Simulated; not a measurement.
What LDA and r²SCAN cost for Ta6AsN8

The system is a supercell of composition Ta6AsN8. A run at the r²SCAN level (15 atoms, 4×4×4 k mesh) took 17 s, on 8 threads of an Arm Neoverse V2.

Cell: 15 atoms, edges of 6.245 Å, angles of 60°, 11.48 Å³ per atom. Single points with forces, computed with an electronic-structure code. Settings: a 4×4×4 k mesh; no spin polarisation. Each run used 8 threads of an Arm Neoverse V2.

Method  Basis                         Gap (eV)  Largest force (eV/Å)  Wall time
LDA     PAW (an earlier set), 420 eV  none      0.452                 8.3 s
PBEsol  PAW (an earlier set), 420 eV  none      0.201                 8.8 s
r²SCAN  PAW (an earlier set), 500 eV  none      0.238                 17 s

No ratio to LDA is drawn for r²SCAN, since the runs differ in settings.

The r²SCAN run was launched with:
    dft run input.yaml --threads 8 --pin off --max-ram 19783MiB --backend cpu --events-out ev --progress --plain --runs-dir out

Times are wall-clock times, each measured once on a host shared with other jobs, which makes it rough. The program was a development build of December 2026, and later builds may differ in speed. The results hold for the settings shown, and need not be converged.
